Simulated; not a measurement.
# The cost of calculations on C30H20

The system is a wire of composition C30H20. A run at the HSE06 level (50 atoms, 1×1×6 k mesh) took 31 s, on one NVIDIA GB300 GPU and 8 threads of an Arm Neoverse V2. Every run below took under a minute.

Cell: 50 atoms, edges of 20.200, 20.200 and 2.513 Å, angles of 90°. Single point with forces, populations and analysis of states, computed with an electronic-structure code. Settings: plane waves to 420 eV with PAW; a 1×1×6 k mesh; no spin polarisation. HSE06 took 31 s on one NVIDIA GB300 GPU and 8 threads of an Arm Neoverse V2. Result: gap 2.98 eV, largest force 0.780 eV/Å.

The forces show that the atoms are well away from equilibrium.

Starting cell: 50 atoms, edges of 20.200, 20.200 and 2.513 Å, angles of 90°. Its atoms' positions may differ from those above. Relaxation of the atoms, run with an electronic-structure code. Further output: populations. Settings: plane waves to 420 eV with PAW; a 1×1×8 k mesh; no spin polarisation. PBEsol took 11 s on one NVIDIA GB300 GPU and 8 threads of an Arm Neoverse V2. Result: gap 2.14 eV.

Each time is the wall time of a single run on a host shared with other jobs, which makes it rough. Other jobs may have used the GPU too. The times of the program are those of a development build of December 2026. Gaps lie between the cell's highest filled and lowest empty level on the k mesh. Results belong to these settings; their convergence is not shown here.
